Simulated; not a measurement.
# What PBE and HSE06 cost for CaHg

The system is a crystal of composition CaHg. A run at the HSE06 level (2 atoms, 8×8×8 k mesh) needed 7.4 min, on 2 threads of an Arm Neoverse V1.

Starting cell: 2 atoms, space group Pm-3m, edges of 3.755 Å, angles of 90°, 26.47 Å³ per atom. Relaxations of cell and atoms, computed with an electronic-structure code. Settings: a 7×7×7 k mesh; no spin polarisation. Hardware for each run: 2 threads of an Arm Neoverse V2.
- RPBE (plane waves to 420 eV with PAW): 3.5 s; relaxed volume 28.93 Å³/atom, no gap
- revPBE (plane waves to 420 eV with PAW): 3.0 s; relaxed volume 28.50 Å³/atom, no gap
- r²SCAN (plane waves to 500 eV with PAW; also fields on a grid): 5.5 s; relaxed volume 26.53 Å³/atom, no gap

No ratio to RPBE is drawn for r²SCAN, since the runs differ in settings.

Another cell: 2 atoms, space group Pm-3m, edges of 3.800 Å, angles of 90°, 27.43 Å³ per atom. Single points with forces, stress and fields on a grid, run with an electronic-structure code. Settings: plane waves to 420 eV with PAW; no spin polarisation.
- PBE (14×14×14 mesh): 8.3 s on 1 thread of an Arm Neoverse V1; no gap, pressure 0.1 GPa
- HSE06 (8×8×8 mesh; also bands on a path, DOS and populations): 7.4 min on 2 threads of an Arm Neoverse V1; no gap, pressure −0.4 GPa

No cost ratio is given, since the runs differ in hardware and settings.

The HSE06 run was launched with `dft run input.yaml --threads 2 --pin off --max-ram 5120MiB --backend cpu --events-out ev --progress --plain --runs-dir out`.

Times are wall-clock times, each measured once on a shared host, where other jobs can slow it. The times of the program are those of a development build of December 2026. Results belong to these settings; their convergence is not shown here.
